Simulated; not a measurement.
# How long does HSE06 take for BeGa143N144?

The system is a supercell of composition BeGa143N144 with a charge of −1 per cell. A run at the HSE06 level (288 atoms, 1×1×1 shifted k mesh) needed 12 min, on one NVIDIA GB200 GPU and 8 threads of an Arm Neoverse V2.

Cell: 288 atoms, edges of 12.731, 16.538 and 15.557 Å, angles of 90°, 11.37 Å³ per atom. Single point with forces, populations and analysis of states, computed with an electronic-structure code. Settings: plane waves to 420 eV with PAW; a 1×1×1 shifted k mesh; no spin polarisation; symmetry off. HSE06 took 12 min on one NVIDIA GB200 GPU and 8 threads of an Arm Neoverse V2. Result: gap 3.77 eV, largest force 0.176 eV/Å.

Starting cell: 288 atoms, edges of 12.731, 16.538 and 15.557 Å, angles of 90°, 11.37 Å³ per atom. Its atoms' positions may differ from those above. Relaxation of the atoms, run with an electronic-structure code. Further output: populations. Settings: plane waves to 420 eV with PAW; a 1×1×1 shifted k mesh; no spin polarisation; symmetry off. PBEsol took 23 s on one NVIDIA GB200 GPU and 8 threads of an Arm Neoverse V2. Result: gap 2.49 eV.

The HSE06 run was launched with `dft run in.yaml --threads 8 --pin off --max-ram 118750MiB --runs-dir r --events-out ev --progress --plain --backend cuda --devices 0, --max-vram 170GiB`.

Each time is the wall time of a single run on a shared host, where other jobs can slow it. Other jobs may have used the GPU too. The times of the program are those of a development build of December 2026. Gaps lie between the cell's highest filled and lowest empty level on the k mesh. Results belong to these settings; their convergence is not shown here.
